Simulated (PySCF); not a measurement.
The cost of calculations on C6H13As

C6H13As (SMILES C=CCC(C)(C)[AsH2]) has 20 atoms, and is taken here as neutral and with spin multiplicity 1. An NMR calculation at the PBE0/pcSseg-1 level (208 basis functions) took 32 s in PySCF, on 1 thread of an Arm Neoverse V2. Every run below took under a minute.

Neighbour distances: C–As 2.01 Å, C–C 1.33 to 1.55 Å, As–H 1.53 Å, C–H 1.09 to 1.11 Å. NMR calculations, run with PySCF 2.14.0 (with in-house routines). Settings: pcSseg-1 (208 functions); density fitting. Each one ran with 1 thread of an Arm Neoverse V2.

Method  Mean C shielding (ppm)  Mean H shielding (ppm)  HOMO–LUMO gap (eV)  Wall time  Notes
PBE0    114.9                   28.48                   7.07                32 s       continuum solvent, chloroform; also field gradients
WP04    102.9                   29.04                   6.19                30 s

No ratio is drawn from the two times, since the runs differ in settings.

Times are wall-clock times, each measured once on a shared host, where other jobs can slow it. Results belong to these settings; their convergence is not shown here.
